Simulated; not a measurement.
# Timings for CH6AlLiSi: PBE, CCSD(T) and more

CH6AlLiSi has 10 atoms, and is taken here as neutral and with spin multiplicity 1. A run at the CCSD(T)/def2-TZVPP level (218 basis functions) took 62 s, on 2 threads of an Arm Neoverse V1. Every run below took under five minutes.

Neighbour distances include: Si–C 1.80 Å, Al–C 1.88 Å, Li–Si 2.44 Å, Li–C 2.02 Å. Single points, computed with an electronic-structure code. Settings: def2-TZVPP (218 functions). Hardware for each run: 2 threads of an Arm Neoverse V1.

| Method | Energy (hartree) | Correlation energy (hartree) | HOMO–LUMO gap (eV) | Wall time | Notes |
| --- | --- | --- | --- | --- | --- |
| PBE-D4 | −580.80268 | – | – | 3.0 s |  |
| r²SCAN-D4 | −581.09158 | – | – | 6.0 s |  |
| B3LYP-D4 | −581.24802 | – | – | 3.5 s |  |
| PBE0-D4 | −580.86987 | – | 4.75 | 4.0 s |  |
| ωB97M-V | −581.09436 | – | – | 13 s |  |
| CCSD(T) | −580.18262 | −0.50392 | – | 62 s | 11 frozen orbitals |

At the same numerical settings on the same kind of machine, r²SCAN-D4 took about 2.0 times as long as PBE-D4, ωB97M-V about 4.3 times and CCSD(T) about 20 times.

The CCSD(T) run was launched with `dft run in.yaml --threads 2 --pin off --events-out ev --progress --plain --max-ram 4352MiB`.

Times are wall-clock times, each measured once on a shared host, where other jobs can slow it. The program was a development build of December 2026, and later builds may differ in speed. Unless noted, its times include a search for a lower state from other starts. The results hold for the settings shown, and need not be converged.
